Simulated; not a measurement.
# Si2H2O2: results and run times by method

Si2H2O2 (SMILES O=[SiH]O[SiH]) has 6 atoms, and is taken here as neutral and with spin multiplicity 1. A run at the r²SCAN-D4/def2-SVP level (74 basis functions) needed 1.0 s, on 1 thread of an Intel Xeon 6975P-C (Granite Rapids).

Neighbour distances: Si–O 1.50 to 1.64 Å, Si–H 1.44 to 1.49 Å. Single points, computed with an electronic-structure code. Hardware for each run: 1 thread of an Intel Xeon 6975P-C (Granite Rapids).

| Method | Basis | Energy (hartree) | HOMO–LUMO gap (eV) | Wall time | Notes |
| --- | --- | --- | --- | --- | --- |
| r²SCAN-D4 | def2-SVP (74 functions) | −730.22038 | 2.64 | 1.0 s | no search from other starts |
| HF | STO-3G (30 functions) | −719.96366 | – | 0.12 s |  |

No cost ratio is given, since the runs differ in settings.

The r²SCAN-D4/def2-SVP run was launched with `dft run input.yaml --threads 1 --pin off --max-ram 2610MiB --events-out events.jsonl --progress --plain --runs-dir runs`.

Times are wall-clock times, each measured once on a shared host, where other jobs can slow it. The times of the program are those of a development build of December 2026. Unless noted, its times include a search for a lower state from other starts. The results hold for the settings shown, and need not be converged.
